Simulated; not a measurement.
# Mg5O: results and run times by method

The system is a crystal of composition Mg5O. A run at the r²SCAN level (12 atoms, 12×12×2 k mesh) took 28 s, on 1 thread of an Intel Xeon 6975P-C (Granite Rapids). Every run below took under a minute.

Cell: 12 atoms, space group P-3m1, edges of 3.126, 3.126 and 25.874 Å, angles of 90°, 90° and 120°, 18.25 Å³ per atom. Single points with forces and stress, computed with an electronic-structure code. Settings: no spin polarisation. Each run used 1 thread of an Intel Xeon 6975P-C (Granite Rapids).
- PBE (plane waves to 420 eV with PAW; 12×12×1 mesh): 6.9 s; no gap, pressure 0.0 GPa, largest force 0.012 eV/Å
- r²SCAN (plane waves to 500 eV with PAW; 12×12×2 mesh): 28 s; no gap, pressure −1.5 GPa, largest force 0.136 eV/Å

No ratio is drawn from the two times, since the runs differ in settings.

The r²SCAN run was launched with `dft run input.yaml --threads 1 --pin off --max-ram 2560MiB --backend cpu --events-out ev --progress --plain --runs-dir out`.

Times are wall-clock times, each measured once on a shared host, where other jobs can slow it. The program was a development build of December 2026, and later builds may differ in speed. The results hold for the settings shown, and need not be converged.
